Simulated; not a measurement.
# How long does LC-ωPBE take for C2H10GaNSi?

C2H10GaNSi has 15 atoms, and is taken here with a charge of −1 and with spin multiplicity 2. A run at the LC-ωPBE/def2-TZVPD level (298 basis functions) needed 11 s, on one NVIDIA H100 GPU and 2 threads of an AMD EPYC 7R13 (Zen 3). Every run below took under five minutes.

Neighbour distances: Ga–N 2.29 Å, Si–N 2.17 Å, Si–C 2.33 Å, N–H 1.26 Å. No bond of normal length joins its 11 pieces, which come within 1.37 Å. The geometry need not be a minimum. Single point, computed with an electronic-structure code. Settings: def2-TZVPD (298 functions); unrestricted. LC-ωPBE took 11 s on one NVIDIA H100 GPU and 2 threads of an AMD EPYC 7R13 (Zen 3). Result: energy −2350.55939 hartree.

Another geometry was used too. Neighbour distances include: Ga–N 2.05 Å, Si–N 1.77 Å, Si–C 1.86 to 1.92 Å, Ga–H 1.30 to 1.53 Å. The geometry need not be a minimum. Single point with forces, computed with an electronic-structure code. Settings: def2-mTZVP (145 functions); unrestricted. ωB97X took 83 s on 2 threads of an AMD EPYC 7R13 (Zen 3). Result: energy −2351.29480 hartree.

The LC-ωPBE/def2-TZVPD run was launched with `dft run in.yaml --threads 2 --pin off --events-out ev --progress --plain --max-ram 32768MiB --backend cuda --devices 0, --max-vram 18GiB`.

Times are wall-clock times, each measured once on a host shared with other jobs, which makes it rough. Other jobs may have used the GPU too. The program was a development build of December 2026, and later builds may differ in speed. Unless noted, its times include a search for a lower state from other starts. The results hold for the settings shown, and need not be converged.
